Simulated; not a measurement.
# What PBE and MP2 cost for SnNH4Cl

SnNH4Cl has 7 atoms, and is taken here with a charge of −1 and with spin multiplicity 2. A run at the MP2/def2-TZVP level (142 basis functions) took 8.7 s, on 1 thread of an Arm Neoverse V1. Every run below took under a minute.

Neighbour distances: Sn–Cl 2.69 Å, Sn–N 2.25 Å, Sn–H 1.77 Å, N–H 1.03 Å. Single points, run with an electronic-structure code. Settings: def2-TZVP (142 functions); unrestricted; core potential. Each run used 1 thread of an Arm Neoverse V1.

| Method | Energy (hartree) | Correlation energy (hartree) | Wall time | Notes |
| --- | --- | --- | --- | --- |
| PBE | −731.49158 | – | 6.6 s |  |
| HF | −729.69640 | – | 5.1 s |  |
| B3LYP | −731.85020 | – | 11 s |  |
| MP2 | −730.42923 | −0.73282 | 8.7 s | 10 frozen orbitals |

No ratio to PBE is drawn for B3LYP or MP2, because of searches for a lower state.

The MP2 run was launched with `dft run job.yaml --threads 1 --pin off --max-ram 3480MiB --events-out events.jsonl --progress --plain --runs-dir runs`.

Each time is the wall time of a single run on a host shared with other jobs, which makes it rough. The times of the program are those of a development build of December 2026. Unless noted, its times include a search for a lower state from other starts. Results belong to these settings; their convergence is not shown here.
